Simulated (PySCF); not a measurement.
Timings for C2H2Br4: ωB97X-D and PBE0

C2H2Br4 (SMILES BrC(Br)C(Br)Br) has 8 atoms, and is taken here as neutral and with spin multiplicity 1. An NMR calculation at the PBE0/pcSseg-1 level (208 basis functions) took 86 s in PySCF, on 1 thread of an Intel Xeon at 2.5 GHz. Every run below took under five minutes.

Neighbour distances: C–Br 1.94 Å, C–C 1.52 Å, C–H 1.10 Å. TDDFT calculation with polarisability, computed with PySCF 2.14.0 (with in-house routines). Settings: def2-SVPD (220 functions); density fitting; continuum solvent, acetonitrile. ωB97X-D (6 singlets) took 2.0 min on 1 thread of an Intel Xeon at 2.5 GHz. Result: lowest singlet excitation 5.45 eV, HOMO–LUMO gap 9.97 eV.

The geometry is the same as above. NMR calculation, run with PySCF 2.14.0 (with in-house routines). Settings: pcSseg-1 (208 functions); density fitting; continuum solvent, chloroform. PBE0 took 86 s on 1 thread of an Intel Xeon at 2.5 GHz. Result: mean C shielding 101.6 ppm, mean H shielding 25.37 ppm, HOMO–LUMO gap 6.45 eV.

Times are wall-clock times, each measured once on a shared host, where other jobs can slow it. Results belong to these settings; their convergence is not shown here.
